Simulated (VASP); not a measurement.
How long does r²SCAN take for TiSi24O48?

The system is a supercell of composition TiSi24O48 with a charge of +3 per cell. A run at the r²SCAN level (73 atoms, 1×1×1 k mesh) took 23 min in VASP, on one NVIDIA H100 GPU and 4 MPI ranks on an AMD EPYC 7R13 (Zen 3).

Cell: 73 atoms, edges of 10.042, 10.042 and 11.019 Å, angles of 90°, 90° and 120°, 13.18 Å³ per atom. Single points with forces, stress and populations, computed with VASP 6.6.1. Settings: a 1×1×1 k mesh; spin-polarised; total moment held.

Method  Basis                       Largest force (eV/Å)  Net moment (μB)  Wall time  Hardware
PBE     PAW (O, Si, Ti_sv), 520 eV  0.064                 1.00             41 min     1 MPI rank, Intel Xeon Platinum 8259CL (Cascade Lake)
r²SCAN  PAW (O, Si, Ti_sv), 580 eV  0.364                 1.00             23 min     1 × NVIDIA H100 + 4 MPI ranks, AMD EPYC 7R13 (Zen 3)

No cost ratio is given, since the runs differ in hardware and settings. The time of r²SCAN includes a first step with PBE, which took 14 min. A busy host probably lengthened the run of r²SCAN.

Each step of the r²SCAN run was launched with:
    mpirun -np 4 vasp_gam > vasp.out

Each time is the wall time of a single run on a shared host, where other jobs can slow it. Other jobs may have used the GPU too. The 1×1×1 mesh is coarse, and a denser one would cost more. The results hold for the settings shown, and need not be converged.
